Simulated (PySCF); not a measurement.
# Timings for C6H8GeO2: ωB97X-D and PBE0

C6H8GeO2 (SMILES C[C](=O)[GeH2][c]1ccco1) has 17 atoms, and is taken here as neutral and with spin multiplicity 1. An NMR calculation at the PBE0/pcSseg-1 level (217 basis functions) took 44 s in PySCF, on 1 thread of an Arm Neoverse V2. Every run below took under a minute.

Neighbour distances include: Ge–C 1.93 to 2.02 Å, C–O 1.21 to 1.36 Å, C–C 1.36 to 1.50 Å, Ge–H 1.54 Å. NMR calculations, run with PySCF 2.14.0 (with in-house routines). Settings: pcSseg-1 (217 functions); density fitting. Each run used 1 thread of an Arm Neoverse V2.
- PBE0 (continuum solvent, chloroform): 44 s; mean C shielding 46.0 ppm, mean H shielding 26.20 ppm, HOMO–LUMO gap 5.64 eV
- ωB97X-D: 57 s; mean C shielding 46.2 ppm, mean H shielding 26.47 ppm, HOMO–LUMO gap 9.17 eV

No ratio is drawn from the two times, since the runs differ in settings.

Each time is the wall time of a single run on a host shared with other jobs, which makes it rough. The results hold for the settings shown, and need not be converged.
